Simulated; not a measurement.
How long does CCSD(T) take for C2H3BF2O?

C2H3BF2O (SMILES FB(F)C1CO1) has 9 atoms, and is taken here as neutral and with spin multiplicity 1. A run at the CCSD(T)/def2-TZVPP level (228 basis functions) took 2.8 min, on 4 threads of an Arm Neoverse V1. Every run below took under five minutes.

Neighbour distances include: B–F 1.32 Å, C–O 1.40 to 1.43 Å, C–C 1.48 Å, B–C 1.55 Å. Single points, computed with an electronic-structure code. Each run used 4 threads of an Arm Neoverse V1.

Method     Basis                       Energy (hartree)  Correlation energy (hartree)  HOMO–LUMO gap (eV)  Dipole (D)  Wall time  Notes
PBE-D4     def2-TZVPP (228 functions)  −377.61637        –                             5.15                1.92        2.2 s      also forces
r²SCAN-D4  def2-TZVPP (228 functions)  −377.84098        –                             5.86                2.00        4.5 s      also forces
PBE0-D4    def2-TZVPP (228 functions)  −377.62644        –                             7.90                –           2.4 s
ωB97M-V    def2-TZVPP (228 functions)  −377.91047        –                             12.36               2.04        9.5 s      also forces
ωB97X-V    def2-TZVPP (228 functions)  −377.89967        –                             12.66               –           7.0 s
B2PLYP     def2-TZVPP (228 functions)  −377.77401        –                             –                   –           4.6 s      6 frozen orbitals
MP2        def2-QZVPP (432 functions)  −377.40853        −1.23988                      –                   –           20 s       6 frozen orbitals
CCSD(T)    def2-TZVPP (228 functions)  −377.35659        −1.20478                      –                   –           2.8 min    6 frozen orbitals

At the same numerical settings on the same kind of machine, r²SCAN-D4/def2-TZVPP took about 2.0 times as long as PBE-D4/def2-TZVPP, and ωB97M-V/def2-TZVPP about 4.3 times. No ratio to PBE-D4/def2-TZVPP is drawn for the other higher levels, since the runs differ in settings.

The CCSD(T)/def2-TZVPP run was launched with:
    dft run in.yaml --threads 4 --pin off --events-out ev --progress --plain --max-ram 10444MiB

Times are wall-clock times, each measured once on a shared host, where other jobs can slow it. The program was a development build of December 2026, and later builds may differ in speed. Unless noted, its times include a search for a lower state from other starts. Results belong to these settings; their convergence is not shown here.
